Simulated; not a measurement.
Ga2AsP: results and run times by method

The system is a crystal of composition Ga2AsP with a charge of +1 per cell. A run at the r²SCAN level (4 atoms, 12×12×12 k mesh) took 94 s, on 1 thread of an AMD EPYC 7R43 (Zen 3).

Cell: 4 atoms, space group R3m, edges of 6.807 Å, angles of 33.6°, 21.46 Å³ per atom. Single points with forces and stress, computed with an electronic-structure code. Settings: a 12×12×12 k mesh; no spin polarisation.

Method  Basis        Gap (eV)  Largest force (eV/Å)  Wall time  Hardware
PBE     PAW, 420 eV  none      0.412                 53 s       1 thread, Arm Neoverse V2
PBEsol  PAW, 420 eV  none      0.374                 43 s       1 thread, Intel Xeon Platinum 8488C (Sapphire Rapids)
r²SCAN  PAW, 500 eV  none      0.368                 94 s       1 thread, AMD EPYC 7R43 (Zen 3)

No ratio to PBE is drawn for r²SCAN, since the runs differ in hardware and settings.

The r²SCAN run was launched with:
    dft run input.yaml --threads 1 --pin off --max-ram 2560MiB --backend cpu --events-out ev --progress --plain --runs-dir out

Each time is the wall time of a single run on a shared host, where other jobs can slow it. The times of the program are those of a development build of December 2026. The results hold for the settings shown, and need not be converged.
